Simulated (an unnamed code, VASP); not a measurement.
Timings for Y2CdO4: PBE and r²SCAN

The system is a crystal of composition Y2CdO4. A relaxation of cell and atoms at the r²SCAN+rVV10 level (7 atoms, 4×4×8 k mesh) needed 38 min in VASP, with 1 MPI rank on an AMD EPYC (Zen 5).

Starting cell: 7 atoms, space group P4/mmm, edges of 5.590, 5.590 and 3.039 Å, angles of 90°, 13.57 Å³ per atom. Relaxation of cell and atoms, run with VASP 6.6.1. Settings: plane waves to 660 eV with PAW (Cd, O, Y_sv); a 4×4×8 k mesh; no spin polarisation. r²SCAN+rVV10 took 38 min with 1 MPI rank on an AMD EPYC (Zen 5). Result: relaxed volume 13.81 Å³/atom, no gap.

The time of r²SCAN+rVV10 includes a first relaxation with PBE, which took 7.3 min.

Starting cell: 7 atoms, space group P4/mmm, edges of 5.724, 5.724 and 3.612 Å, angles of 90°, 16.91 Å³ per atom. Relaxation of cell and atoms, run with the unnamed code. Settings: plane waves to 420 eV with PAW; a 2×2×3 k mesh; no spin polarisation; PBE. Result: relaxed volume 14.21 Å³/atom, no gap.

Each step of the r²SCAN+rVV10 run was launched with:
    mpirun -np 1 vasp_std > vasp.out

Each time is the wall time of a single run on a shared host, where other jobs can slow it. The unnamed code was a development build of December 2026. The 2×2×3 mesh is coarse, and a denser one would cost more. Results belong to these settings; their convergence is not shown here.
